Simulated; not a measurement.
# SiPNH4F at 2 levels of theory: results, times and hardware

SiPNH4F (SMILES N[Si](F)P) has 8 atoms, and is taken here as neutral and with spin multiplicity 2. A run at the r²SCAN-D4/def2-SVP level (84 basis functions) took 1.8 s, on 1 thread of an AMD EPYC 9R45 (Zen 5).

Neighbour distances include: Si–P 2.26 Å, Si–F 1.63 Å, Si–N 1.72 Å, P–H 1.39 Å. Single points, run with an electronic-structure code. Settings: unrestricted. Each one ran with 1 thread of an AMD EPYC 9R45 (Zen 5).

| Method | Basis | Energy (hartree) | Wall time | Notes |
| --- | --- | --- | --- | --- |
| r²SCAN-D4 | def2-SVP (84 functions) | −787.44572 | 1.8 s | no search from other starts |
| HF | STO-3G (32 functions) | −776.61724 | 0.14 s |  |

No cost ratio is given, since the runs differ in settings.

The r²SCAN-D4/def2-SVP run was launched with `dft run input.yaml --threads 1 --pin off --max-ram 2610MiB --events-out events.jsonl --progress --plain --runs-dir runs`.

Times are wall-clock times, each measured once on a host shared with other jobs, which makes it rough. The program was a development build of December 2026, and later builds may differ in speed. Unless noted, its times include a search for a lower state from other starts. The results hold for the settings shown, and need not be converged.
